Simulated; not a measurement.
# What r²SCAN and CCSD(T) cost for C4H4BF2N

C4H4BF2N (SMILES FB(F)c1cc[nH]c1) has 12 atoms, and is taken here as neutral and with spin multiplicity 1. A run at the CCSD(T)/def2-SVP level (132 basis functions) finished in 20 s, on 4 threads of an Arm Neoverse V2. Every run below took under a minute.

Neighbour distances include: B–F 1.33 Å, C–N 1.35 to 1.37 Å, C–C 1.37 to 1.43 Å, B–C 1.53 Å. Single points, computed with an electronic-structure code. Each run used 4 threads of an Arm Neoverse V2.
- PBE0 (def2-SVPD, 198 functions; also forces): 3.9 s; energy −433.49046 hartree, HOMO–LUMO gap 6.32 eV, dipole 4.48 D
- MP2 (def2-TZVPP, 304 functions; 8 frozen orbitals): 5.7 s; energy −433.54313 hartree, correlation energy −1.41793 hartree
- CCSD(T) (def2-SVP, 132 functions; 8 frozen orbitals): 20 s; energy −432.81481 hartree, correlation energy −1.19733 hartree

No ratio to PBE0/def2-SVPD is drawn for MP2/def2-TZVPP or CCSD(T)/def2-SVP, since the runs differ in settings.

Another geometry was used too. Neighbour distances include: B–F 1.32 to 1.33 Å, C–N 1.35 to 1.36 Å, C–C 1.36 to 1.43 Å, B–C 1.53 Å. Single point, run with an electronic-structure code. Settings: def2-SVP (132 functions); no search from other starts. r²SCAN-D4 took 1.4 s on 4 threads of an Arm Neoverse V2. Result: energy −433.71114 hartree.

The CCSD(T)/def2-SVP run was launched with `dft run input.yaml --threads 4 --pin off --max-ram 7830MiB --events-out events.jsonl --progress --plain --runs-dir runs`.

Each time is the wall time of a single run on a shared host, where other jobs can slow it. The program was a development build of December 2026, and later builds may differ in speed. Unless noted, its times include a search for a lower state from other starts. Results belong to these settings; their convergence is not shown here.
